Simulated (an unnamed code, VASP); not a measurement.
Timings for In4Ga8N12: PBEsol and HSE06

The system is an interface cell of composition In4Ga8N12. A run at the HSE06 level (24 atoms, 4×4×1 k mesh) took 13 s in the unnamed code, on one NVIDIA GB200 GPU and 8 threads of an Arm Neoverse V2.

Cell: 24 atoms, edges of 3.181, 3.181 and 33.109 Å, angles of 90°, 90° and 120°. Single point with forces, populations and analysis of states, computed with the unnamed code. Settings: plane waves to 420 eV with PAW; a 4×4×1 k mesh; no spin polarisation. HSE06 took 13 s on one NVIDIA GB200 GPU and 8 threads of an Arm Neoverse V2. Result: gap 0.07 eV, largest force 0.377 eV/Å.

The cell is the same as above. Single point with forces and stress, computed with VASP 6.6.1. Settings: plane waves to 520 eV with PAW (Ga_d, In_d, N); a 6×6×1 k mesh; no spin polarisation. PBEsol result: no gap, largest force 0.034 eV/Å.

The HSE06 run was launched with:
    dft run in.yaml --threads 8 --pin off --max-ram 118750MiB --runs-dir r --events-out ev --progress --plain --backend cuda --devices 0, --max-vram 170GiB

Times are wall-clock times, each measured once on a host shared with other jobs, which makes it rough. Other jobs may have used the GPU too. The unnamed code was a development build of December 2026, and later builds may differ in speed. Gaps lie between the cell's highest filled and lowest empty level on the k mesh. Results belong to these settings; their convergence is not shown here.
